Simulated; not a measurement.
# The cost of calculations on Si2H5

Si2H5 has 7 atoms, and is taken here with a charge of +1 and with spin multiplicity 1. A run at the CCSD(T)/def2-TZVPP level (154 basis functions) needed 7.0 s, on 2 threads of an Arm Neoverse V2. Every run below took under ten seconds.

Neighbour distances: Si–Si 2.32 Å, Si–H 1.48 to 1.61 Å, H–H 0.77 Å. No bond of normal length joins Si2H3 and H2, which come within 2.01 Å. Single points, run with an electronic-structure code. Settings: def2-TZVPP (154 functions). Each run used 2 threads of an Arm Neoverse V2.

| Method | Energy (hartree) | Correlation energy (hartree) | HOMO–LUMO gap (eV) | Wall time | Notes |
| --- | --- | --- | --- | --- | --- |
| PBE-D4 | −581.30148 | – | – | 1.0 s |  |
| r²SCAN-D4 | −581.54090 | – | – | 1.9 s |  |
| B3LYP-D4 | −581.65938 | – | – | 1.3 s |  |
| PBE0-D4 | −581.35526 | – | 4.11 | 1.3 s |  |
| ωB97M-V | −581.54519 | – | – | 4.3 s |  |
| CCSD(T) | −580.70232 | −0.29515 | – | 7.0 s | 10 frozen orbitals |

At the same numerical settings on the same kind of machine, r²SCAN-D4 took about 1.9 times as long as PBE-D4, ωB97M-V about 4.3 times and CCSD(T) about 7.0 times.

The CCSD(T) run was launched with `dft run in.yaml --threads 2 --pin off --events-out ev --progress --plain --max-ram 4352MiB`.

Each time is the wall time of a single run on a shared host, where other jobs can slow it. The times of the program are those of a development build of December 2026. Unless noted, its times include a search for a lower state from other starts. The results hold for the settings shown, and need not be converged.
